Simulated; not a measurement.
# Timings for CH4Cl2SiTe: HF and r²SCAN

CH4Cl2SiTe has 9 atoms, and is taken here as neutral and with spin multiplicity 1. A run at the r²SCAN-D4/def2-SVP level (114 basis functions) finished in 2.6 s, on 2 threads of an Intel Xeon Platinum 8259CL (Cascade Lake). Every run below took under ten seconds.

Neighbour distances include: Te–Cl 2.31 to 2.90 Å, Si–Te 2.66 Å, Si–Cl 2.26 Å, Si–C 1.93 Å. Single points, computed with an electronic-structure code. Hardware for each run: 2 threads of an Intel Xeon Platinum 8259CL (Cascade Lake).

| Method | Basis | Energy (hartree) | Wall time | Notes |
| --- | --- | --- | --- | --- |
| r²SCAN-D4 | def2-SVP (114 functions) | −1518.01645 | 2.6 s | no search from other starts; core potential |
| HF | STO-3G (63 functions) | −7781.63358 | 1.1 s |  |

No cost ratio is given, since the runs differ in settings.

The r²SCAN-D4/def2-SVP run was launched with `dft run input.yaml --threads 2 --pin off --max-ram 4350MiB --events-out events.jsonl --progress --plain --runs-dir runs`.

Times are wall-clock times, each measured once on a shared host, where other jobs can slow it. The times of the program are those of a development build of December 2026. Unless noted, its times include a search for a lower state from other starts. The results hold for the settings shown, and need not be converged.
